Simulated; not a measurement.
# The cost of calculations on CHAlN

CHAlN has 4 atoms, and is taken here with a charge of +1 and with spin multiplicity 3, which need not be its ground state. A run at the CCSD(T)/def2-QZVPP level (214 basis functions) finished in 89 s, on 4 threads of an Arm Neoverse V1. Every run below took under five minutes.

Neighbour distances: Al–N 1.83 Å, C–N 1.21 Å, C–H 1.10 Å. Single points, run with an electronic-structure code.

| Method | Basis | Energy (hartree) | Correlation energy (hartree) | Wall time | Hardware | Notes |
| --- | --- | --- | --- | --- | --- | --- |
| PBE | cc-pVDZ (51 functions) | −335.26076 | – | 3.6 s | 1 thread, AMD EPYC | unrestricted |
| r²SCAN | cc-pVDZ (51 functions) | −335.43222 | – | 8.5 s | 1 thread, AMD EPYC | unrestricted; also forces |
| HF | cc-pVDZ (51 functions) | −334.48943 | – | 5.5 s | 1 thread, AMD EPYC | unrestricted |
| B3LYP | cc-pVDZ (51 functions) | −335.52423 | – | 3.5 s | 1 thread, AMD EPYC | unrestricted |
| ωB97M-V | cc-pVDZ (51 functions) | −335.45501 | – | 12 s | 1 thread, AMD EPYC | unrestricted; also forces |
| ωB97X-V | cc-pVDZ (51 functions) | −335.42215 | – | 13 s | 1 thread, AMD EPYC | unrestricted |
| PBE-QIDH | cc-pVDZ (51 functions) | −335.14645 | – | 7.0 s | 1 thread, AMD EPYC | 7 frozen orbitals; unrestricted |
| MP2 | cc-pVDZ (51 functions) | −334.78895 | −0.30965 | 9.0 s | 1 thread, AMD EPYC | no frozen orbitals; restricted open-shell; also forces |
| RPA@PBE | cc-pVDZ (51 functions) | −334.95288 | −0.49458 | 6.5 s | 1 thread, AMD EPYC | 7 frozen orbitals; unrestricted |
| SC-NEVPT2(6,4) | STO-3G (20 functions) | −330.60332 | – | 1.8 s | 1 thread, AMD EPYC | restricted open-shell; also forces |
| CCSD(T) | def2-TZVPP (118 functions) | −334.91234 | −0.38741 | 14 s | 1 × NVIDIA H100 + 2 threads, AMD EPYC 7R13 (Zen 3) | 7 frozen orbitals; unrestricted |
| CCSD(T) | def2-QZVPP (214 functions) | −334.94492 | −0.40924 | 89 s | 4 threads, Arm Neoverse V1 | 7 frozen orbitals; unrestricted |
| CCSDT(Q) | cc-pVDZ (51 functions) | −334.81633 | −0.32690 | 3.2 min | 1 thread, AMD EPYC | 7 frozen orbitals; unrestricted |

No ratio to PBE/cc-pVDZ is drawn for the higher levels, because of different hardware or settings or searches for a lower state. ⟨S²⟩ of the unrestricted determinant reaches 2.16, against 2.00 for a pure spin state. The T1 diagnostic reaches 0.045, so coupled cluster is less dependable here than usual.

The CCSD(T)/def2-QZVPP run was launched with `dft run in.yaml --threads 4 --pin off --events-out ev --progress --plain --max-ram 9574MiB`.

Each time is the wall time of a single run on a host shared with other jobs, which makes it rough. Other jobs may have used the GPU too. The program was a development build of December 2026, and later builds may differ in speed. Unless noted, its times include a search for a lower state from other starts. The results hold for the settings shown, and need not be converged.
